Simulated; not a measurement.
# Timings for SnSiNH4Cl: HF and r²SCAN

SnSiNH4Cl (SMILES [NH2][Sn][SiH2]Cl) has 8 atoms, and is taken here as neutral and with spin multiplicity 1. A run at the r²SCAN-D4/def2-SVP level (96 basis functions) took 4.2 s, on 1 thread of an Arm Neoverse V1. Every run below took under ten seconds.

Neighbour distances include: Sn–Si 2.63 Å, Sn–N 2.02 Å, Si–Cl 2.06 Å, Si–H 1.48 Å. Single points, run with an electronic-structure code. Each run used 1 thread of an Arm Neoverse V1.

| Method | Basis | Energy (hartree) | HOMO–LUMO gap (eV) | Wall time | Notes |
| --- | --- | --- | --- | --- | --- |
| r²SCAN-D4 | def2-SVP (96 functions) | −1020.91199 | 2.58 | 4.2 s | no search from other starts; core potential |
| HF | STO-3G (54 functions) | −6759.60668 | – | 0.93 s |  |

No cost ratio is given, since the runs differ in settings.

The r²SCAN-D4/def2-SVP run was launched with `dft run input.yaml --threads 1 --pin off --max-ram 2610MiB --events-out events.jsonl --progress --plain --runs-dir runs`.

Each time is the wall time of a single run on a shared host, where other jobs can slow it. The times of the program are those of a development build of December 2026. Unless noted, its times include a search for a lower state from other starts. Results belong to these settings; their convergence is not shown here.
